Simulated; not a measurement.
SiN2H8O: results and run times by method

SiN2H8O has 12 atoms, and is taken here as neutral and with spin multiplicity 1. A run at the CCSD(T)/def2-TZVPP level (247 basis functions) took 2.3 min, on 4 threads of an Arm Neoverse V1. Every run below took under five minutes.

Neighbour distances include: Si–O 1.66 Å, Si–N 1.70 Å, Si–H 1.49 Å, O–H 0.96 Å. No bond of normal length joins SiNH5O and NH3, which come within 2.31 Å. The geometry need not be a minimum. Single points, run with an electronic-structure code. Each run used 4 threads of an Arm Neoverse V1.

Method     Basis                       Energy (hartree)  Correlation energy (hartree)  HOMO–LUMO gap (eV)  Wall time  Notes
BLYP-D4    def2-TZVPP (247 functions)  −479.16523        –                             –                   1.8 s
PBE-D4     def2-TZVPP (247 functions)  −478.84215        –                             –                   1.8 s
B97M-V     def2-TZVPP (247 functions)  −479.09561        –                             –                   7.5 s
r²SCAN-D4  def2-TZVPP (247 functions)  −479.08640        –                             –                   3.3 s
HF         STO-3G (32 functions)       −471.56841        –                             –                   0.10 s
B3LYP-D4   def2-TZVPP (247 functions)  −479.25654        –                             –                   2.1 s
PBE0-D4    def2-TZVPP (247 functions)  −478.88173        –                             7.93                2.5 s
ωB97M-V    def2-TZVPP (247 functions)  −479.11208        –                             –                   7.5 s
PBE-QIDH   def2-TZVPP (247 functions)  −478.77256        –                             –                   4.8 s      8 frozen orbitals
MP2        def2-QZVPP (481 functions)  −478.44368        −0.88844                      –                   21 s       8 frozen orbitals
RPA@PBE    def2-TZVPP (247 functions)  −478.83674        −1.34851                      –                   6.5 s      8 frozen orbitals
CCSD(T)    def2-TZVPP (247 functions)  −478.42876        −0.89268                      –                   2.3 min    8 frozen orbitals

With matching settings and hardware, PBE-QIDH/def2-TZVPP took about 2.6 times as long as PBE-D4/def2-TZVPP, RPA@PBE/def2-TZVPP about 3.6 times and CCSD(T)/def2-TZVPP about 75 times. No ratio to PBE-D4/def2-TZVPP is drawn for MP2/def2-QZVPP, since the runs differ in settings.

The CCSD(T)/def2-TZVPP run was launched with:
    dft run in.yaml --threads 4 --pin off --events-out ev --progress --plain --max-ram 9574MiB

Each time is the wall time of a single run on a host shared with other jobs, which makes it rough. The program was a development build of December 2026, and later builds may differ in speed. Unless noted, its times include a search for a lower state from other starts. Results belong to these settings; their convergence is not shown here.
